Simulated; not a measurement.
# What PBEsol and r²SCAN cost for NaGa46N48

The system is a supercell of composition NaGa46N48 with a charge of −1 per cell. A run at the r²SCAN level (95 atoms, 1×1×1 shifted k mesh) finished in 12 s, on one NVIDIA H100 GPU and 4 threads of an AMD EPYC 7R13 (Zen 3). Every run below took under a minute.

Cell: 95 atoms, edges of 9.548, 11.025 and 10.371 Å, angles of 90°, 11.49 Å³ per atom. Single point with forces, populations and analysis of states, computed with an electronic-structure code. Settings: plane waves to 500 eV with PAW; a 1×1×1 shifted k mesh; no spin polarisation; symmetry off. r²SCAN took 12 s on one NVIDIA H100 GPU and 4 threads of an AMD EPYC 7R13 (Zen 3). Result: gap 0.05 eV, largest force 0.045 eV/Å.

Starting cell: 95 atoms, edges of 9.548, 11.025 and 10.371 Å, angles of 90°, 11.49 Å³ per atom. Its atoms' positions may differ from those above. Relaxation of the atoms, computed with an electronic-structure code. Further output: populations and fields on a grid. Settings: plane waves to 420 eV with PAW; a 1×1×1 shifted k mesh; no spin polarisation; symmetry off. PBEsol took 13 s on one NVIDIA H100 GPU and 4 threads of an AMD EPYC 7R13 (Zen 3). Result: gap 0.02 eV.

The r²SCAN run was launched with `dft run in.yaml --threads 4 --pin off --max-ram 42750MiB --runs-dir r --events-out ev --progress --plain --backend cuda --devices 0, --max-vram 37GiB`.

Times are wall-clock times, each measured once on a shared host, where other jobs can slow it. Other jobs may have used the GPU too. The times of the program are those of a development build of December 2026. Gaps lie between the cell's highest filled and lowest empty level on the k mesh. Results belong to these settings; their convergence is not shown here.
